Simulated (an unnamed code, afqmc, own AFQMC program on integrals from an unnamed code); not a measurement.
# The cost of calculations on AlSiH4

AlSiH4 has 6 atoms, and is taken here as neutral and with spin multiplicity 2.

Neighbour distances: Si–H 1.53 Å, Al–H 1.59 Å. No bond of normal length joins AlH3 and SiH, which come within 1.91 Å. The geometry need not be a minimum. Single points, computed with the unnamed code.

| Method | Basis | Energy (hartree) | Correlation energy (hartree) | Dipole (D) | Wall time | Hardware | Notes |
| --- | --- | --- | --- | --- | --- | --- | --- |
| PBE | cc-pVDZ (56 functions) | −533.88908 | – | – | 3.2 s | 1 thread, Intel Xeon Platinum 8375C (Ice Lake) | unrestricted |
| B97M-V | cc-pVDZ (56 functions) | −534.06485 | – | – | 12 s | 1 thread, Intel Xeon Platinum 8375C (Ice Lake) | unrestricted |
| r²SCAN | cc-pVDZ (56 functions) | −534.12613 | – | 2.16 | 7.0 s | 1 thread, Intel Xeon Platinum 8375C (Ice Lake) | unrestricted; also forces |
| HF | cc-pVDZ (56 functions) | −533.06196 | – | – | 2.7 s | 1 thread, Intel Xeon Platinum 8375C (Ice Lake) | unrestricted |
| B3LYP | cc-pVDZ (56 functions) | −534.23828 | – | – | 2.8 s | 1 thread, Intel Xeon Platinum 8375C (Ice Lake) | unrestricted |
| PBE0 | cc-pVDZ (56 functions) | −533.94409 | – | 2.21 | 3.9 s | 1 thread, Intel Xeon Platinum 8375C (Ice Lake) | unrestricted; also forces |
| ωB97M-V | cc-pVDZ (56 functions) | −534.12980 | – | 2.33 | 15 s | 1 thread, Intel Xeon Platinum 8375C (Ice Lake) | unrestricted; also forces |
| B2PLYP | cc-pVDZ (56 functions) | −533.93226 | – | – | 4.5 s | 1 thread, Intel Xeon Platinum 8375C (Ice Lake) | 10 frozen orbitals; unrestricted |
| MP2 | def2-SVP (56 functions) | −533.03926 | −0.15187 | – | 2.3 s | 1 thread, Intel Xeon Platinum 8375C (Ice Lake) | 10 frozen orbitals; restricted open-shell; also forces |
| RPA@PBE | cc-pVDZ (56 functions) | −533.38749 | −0.35511 | – | 6.0 s | 1 thread, Intel Xeon Platinum 8375C (Ice Lake) | 10 frozen orbitals; unrestricted |
| MRCISD+Q(3,3) | cc-pVDZ (56 functions) | −533.26359 | – | – | 13 s | 1 thread, Intel Xeon Platinum 8375C (Ice Lake) | frozen core; restricted open-shell |
| CCSD(T) | cc-pVDZ (56 functions) | −533.26265 | −0.20069 | – | 20 s | 1 thread, Intel Xeon Platinum 8375C (Ice Lake) | 10 frozen orbitals; unrestricted; also forces |
| CCSD(T) | def2-QZVPP (260 functions) | −533.34145 | −0.24719 | – | 12 s | 1 × NVIDIA H100 + 1 thread, AMD EPYC 7R13 (Zen 3) | 10 frozen orbitals; unrestricted |
| CCSDT(Q) | cc-pVDZ (56 functions) | −533.26405 | −0.20209 | – | 83 s | 1 thread, Intel Xeon Platinum 8375C (Ice Lake) | 10 frozen orbitals; unrestricted |

No ratio to PBE/cc-pVDZ is drawn for the higher levels, because of different hardware or settings or searches for a lower state. CCSDT(Q)/cc-pVDZ lies 1.40 millihartree below CCSD(T)/cc-pVDZ.

The geometry is the same as above. Single point, run with afqmc (an in-house AFQMC program). Settings: cc-pVTZ (124 functions); unrestricted; 11 correlated electrons; integrals made beforehand. AFQMC/HF (phaseless, with the HF trial state; statistical error 0.91 millihartree) result: energy −533.32525 hartree.

The AFQMC/HF/cc-pVTZ run was launched with `afqmc ham --method phaseless --trial hf --walkers 700 --populations 10 --least-time 40 --time-step 0.005 --steps-per-block 20 --equilibration-blocks 112 --max-blocks 4000 --target-error 0.001 --factor-cut 1e-05 --start spin_pure --seed 9394 --taylor-order 6`.

Times are wall-clock times, each measured once on a shared host, where other jobs can slow it. Other jobs may have used the GPU too. The times of the unnamed code are those of a development build of December 2026. Unless noted, its times include a search for a lower state from other starts. Results belong to these settings; their convergence is not shown here.
